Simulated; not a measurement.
# C4H7NO2 at 2 levels of theory: results, times and hardware

C4H7NO2 (SMILES CN=CCC(=O)O) has 14 atoms, and is taken here as neutral and with spin multiplicity 1. A run at the r²SCAN-D4/def2-SVP level (133 basis functions) needed 1.8 s, on 4 threads of an Arm Neoverse V1.

Neighbour distances include: C–O 1.20 to 1.34 Å, C–N 1.25 to 1.44 Å, C–C 1.51 to 1.52 Å, O–H 0.97 Å. Single points, computed with an electronic-structure code. Hardware for each run: 4 threads of an Arm Neoverse V1.

| Method | Basis | Energy (hartree) | Wall time | Notes |
| --- | --- | --- | --- | --- |
| r²SCAN-D4 | def2-SVP (133 functions) | −361.35880 | 1.8 s | no search from other starts |
| HF | STO-3G (42 functions) | −355.06319 | 0.16 s |  |

No ratio is drawn from the two times, since the runs differ in settings.

The r²SCAN-D4/def2-SVP run was launched with `dft run input.yaml --threads 4 --pin off --max-ram 7830MiB --events-out events.jsonl --progress --plain --runs-dir runs`.

Each time is the wall time of a single run on a host shared with other jobs, which makes it rough. The program was a development build of December 2026, and later builds may differ in speed. Unless noted, its times include a search for a lower state from other starts. The results hold for the settings shown, and need not be converged.
